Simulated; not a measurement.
Timings for LiZn2Al: PBE and r²SCAN

The system is a crystal of composition LiZn2Al. A relaxation of cell and atoms at the r²SCAN level (4 atoms, 14×14×14 k mesh) needed 55 s, on 1 thread of an Arm Neoverse V1. Every run below took under a minute.

Starting cell: 4 atoms, space group Fm-3m, edges of 4.353 Å, angles of 60°, 14.58 Å³ per atom. Relaxations of cell and atoms, computed with an electronic-structure code. Settings: a 14×14×14 k mesh; no spin polarisation.

Method  Basis        Relaxed volume (Å³/atom)  Gap (eV)  Wall time  Hardware
PBE     PAW, 420 eV  15.11                     none      23 s       1 thread, Arm Neoverse V2
r²SCAN  PAW, 500 eV  14.55                     none      55 s       1 thread, Arm Neoverse V1

No cost ratio is given, since the runs differ in hardware and settings.

The r²SCAN run was launched with:
    dft run input.yaml --threads 1 --pin off --max-ram 2560MiB --backend cpu --events-out ev --progress --plain --runs-dir out

Times are wall-clock times, each measured once on a host shared with other jobs, which makes it rough. The times of the program are those of a development build of December 2026. Results belong to these settings; their convergence is not shown here.
